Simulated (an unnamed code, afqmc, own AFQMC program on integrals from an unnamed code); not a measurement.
# Timings for GaAlGe: PBE, CCSDT(Q) and more

GaAlGe has 3 atoms, and is taken here as neutral and with spin multiplicity 3, which need not be its ground state. A run at the CCSDT(Q)/cc-pVDZ level (72 basis functions) needed 3.6 min in the unnamed code, on 1 thread of an Intel Xeon 6975P-C (Granite Rapids).

Neighbour distances: Ga–Ge 2.46 Å, Al–Ge 2.46 Å, Ga–Al 2.43 Å. Single points, run with the unnamed code.

| Method | Basis | Energy (hartree) | Correlation energy (hartree) | Wall time | Hardware | Notes |
| --- | --- | --- | --- | --- | --- | --- |
| PBE | cc-pVDZ (72 functions) | −4243.44643 | – | 14 s | 1 thread, Intel Xeon 6975P-C (Granite Rapids) | unrestricted |
| r²SCAN | cc-pVDZ (72 functions) | −4244.12709 | – | 34 s | 1 thread, Intel Xeon 6975P-C (Granite Rapids) | unrestricted |
| HF | cc-pVDZ (72 functions) | −4240.42275 | – | 17 s | 1 thread, Arm Neoverse V1 | unrestricted |
| B3LYP | cc-pVDZ (72 functions) | −4244.29064 | – | 16 s | 1 thread, Intel Xeon 6975P-C (Granite Rapids) | unrestricted |
| PBE0 | cc-pVDZ (72 functions) | −4243.55298 | – | 7.0 s | 1 thread, Intel Xeon 6975P-C (Granite Rapids) | unrestricted |
| ωB97M-V | cc-pVDZ (72 functions) | −4243.94450 | – | 23 s | 1 thread, Intel Xeon 6975P-C (Granite Rapids) | unrestricted |
| B2PLYP | cc-pVDZ (72 functions) | −4243.22406 | – | 10 s | 1 thread, Intel Xeon 6975P-C (Granite Rapids) | 33 frozen orbitals; unrestricted |
| MP2 | def2-TZVPP (138 functions) | −4240.68507 | −0.19550 | 88 s | 1 thread, Intel Xeon 6975P-C (Granite Rapids) | 33 frozen orbitals; unrestricted |
| SC-NEVPT2(10,10) | cc-pVDZ (72 functions) | −4240.60087 | – | 69 s | 1 thread, Arm Neoverse V1 | frozen core; restricted open-shell |
| CCSD(T) | cc-pVDZ (72 functions) | −4240.63339 | −0.22590 | 2.0 min | 1 thread, Arm Neoverse V1 | 33 frozen orbitals; restricted open-shell |
| CCSDT(Q) | cc-pVDZ (72 functions) | −4240.63665 | −0.21389 | 3.6 min | 1 thread, Intel Xeon 6975P-C (Granite Rapids) | 33 frozen orbitals; unrestricted |

No ratio to PBE/cc-pVDZ is drawn for the higher levels, because of different hardware or settings or searches for a lower state. ⟨S²⟩ of the unrestricted determinant reaches 2.34, against 2.00 for a pure spin state. The T1 diagnostic reaches 0.064, so coupled cluster is less dependable here than usual.

The geometry is the same as above. Single point, computed with afqmc (an in-house AFQMC program). Settings: cc-pVDZ (72 functions); unrestricted; 10 correlated electrons; integrals made beforehand. AFQMC/HF (phaseless, with the HF trial state; statistical error 1.94 millihartree) result: energy −4240.63330 hartree.

The CCSDT(Q)/cc-pVDZ run was launched with `dft run in.yaml --threads 1 --pin off --events-out ev --progress --plain --max-ram 1843MiB`.

Each time is the wall time of a single run on a shared host, where other jobs can slow it. The unnamed code was a development build of December 2026, and later builds may differ in speed. Unless noted, its times include a search for a lower state from other starts. The results hold for the settings shown, and need not be converged.
